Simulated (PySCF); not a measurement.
# The cost of calculations on C7H6N2

C7H6N2 (SMILES C#CCCC(C#N)C#N) has 15 atoms, and is taken here as neutral and with spin multiplicity 1. An NMR calculation at the PBE0/pcSseg-1 level (183 basis functions) needed 25 s in PySCF, on 1 thread of an Intel Xeon Platinum 8488C (Sapphire Rapids). Every run below took under a minute.

Neighbour distances: C–N 1.14 Å, C–C 1.20 to 1.54 Å, C–H 1.05 to 1.10 Å. NMR calculations with field gradients, run with PySCF 2.14.0 (with in-house routines). Settings: density fitting. Hardware for each run: 1 thread of an Intel Xeon Platinum 8488C (Sapphire Rapids).
- B3LYP (MINI, 51 functions): 5.3 s; mean C shielding 171.7 ppm, mean H shielding 27.52 ppm, HOMO–LUMO gap 8.33 eV
- BHandHLYP (3-21G, 93 functions; continuum solvent, chloroform): 9.0 s; mean C shielding 147.9 ppm, mean H shielding 30.46 ppm, HOMO–LUMO gap 10.66 eV
- PBE0 (pcSseg-1, 183 functions): 25 s; mean C shielding 118.8 ppm, mean H shielding 29.19 ppm, HOMO–LUMO gap 8.22 eV

No ratio to B3LYP/MINI is drawn for BHandHLYP/3-21G or PBE0/pcSseg-1, since the runs differ in settings.

Times are wall-clock times, each measured once on a host shared with other jobs, which makes it rough. Results belong to these settings; their convergence is not shown here.
